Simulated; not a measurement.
# Nb7 at 5 levels of theory: results, times and hardware

Nb7 has 7 atoms, and is taken here as neutral and with spin multiplicity 2. A run at the RPA@PBE/def2-TZVP level (280 basis functions) finished in 63 s, on 4 threads of an Arm Neoverse V1, building on an earlier run.

Neighbour distances: Nb–Nb 2.41 to 4.10 Å. Single points, computed with an electronic-structure code. Settings: def2-TZVP (280 functions); unrestricted; no search from other starts; core potential; started from an earlier run. Each one ran with 4 threads of an Arm Neoverse V1.

| Method | Energy (hartree) | Correlation energy (hartree) | Wall time | Notes |
| --- | --- | --- | --- | --- |
| PBE-D4 | −399.02733 | – | 36 s |  |
| HSE06-D4 | −398.65241 | – | 76 s |  |
| PBE0-D4 | −398.64740 | – | 4.2 min |  |
| MP2 | −396.95828 | −2.76830 | 89 s | no frozen orbitals |
| RPA@PBE | −397.95407 | −4.12335 | 63 s | no frozen orbitals |

No ratio to PBE-D4 is drawn for the higher levels, because of a start from an earlier run. ⟨S²⟩ of the unrestricted determinant reaches 8.82, against 0.75 for a pure spin state.

The RPA@PBE run was launched with `dft run in.yaml --threads 4 --pin off --events-out ev --progress --plain --max-ram 4787MiB`.

Each time is the wall time of a single run on a host shared with other jobs, which makes it rough. The times of the program are those of a development build of December 2026. Results belong to these settings; their convergence is not shown here.
